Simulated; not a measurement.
The cost of calculations on C6H12Si

C6H12Si (SMILES C=C(C)[SiH2]C1CC1) has 19 atoms, and is taken here as neutral and with spin multiplicity 1. A run at the CCSD(T)/def2-SVP level (162 basis functions) took 48 s, on 4 threads of an Arm Neoverse V1.

Neighbour distances: Si–C 1.87 to 1.88 Å, C–C 1.35 to 1.52 Å, Si–H 1.50 Å, C–H 1.09 to 1.10 Å. Single points, run with an electronic-structure code. Each run used 4 threads of an Arm Neoverse V1.

Method   Basis                       Energy (hartree)  Correlation energy (hartree)  Wall time  Notes
MP2      def2-TZVPP (396 functions)  −524.30937        −1.13294                      14 s       11 frozen orbitals
CCSD(T)  def2-SVP (162 functions)    −523.86847        −1.04734                      48 s       11 frozen orbitals

No ratio is drawn from the two times, since the runs differ in settings.

Another geometry was used too. Neighbour distances: Si–C 1.89 Å, C–C 1.33 to 1.50 Å, Si–H 1.47 Å, C–H 1.08 to 1.09 Å. Single point, run with an electronic-structure code. Settings: def2-SVP (162 functions); no search from other starts. r²SCAN-D4 took 2.6 s on 4 threads of an Arm Neoverse V1. Result: energy −524.86598 hartree.

The CCSD(T)/def2-SVP run was launched with:
    dft run input.yaml --threads 4 --pin off --max-ram 7830MiB --events-out events.jsonl --progress --plain --runs-dir runs

Each time is the wall time of a single run on a shared host, where other jobs can slow it. The program was a development build of December 2026, and later builds may differ in speed. Unless noted, its times include a search for a lower state from other starts. Results belong to these settings; their convergence is not shown here.
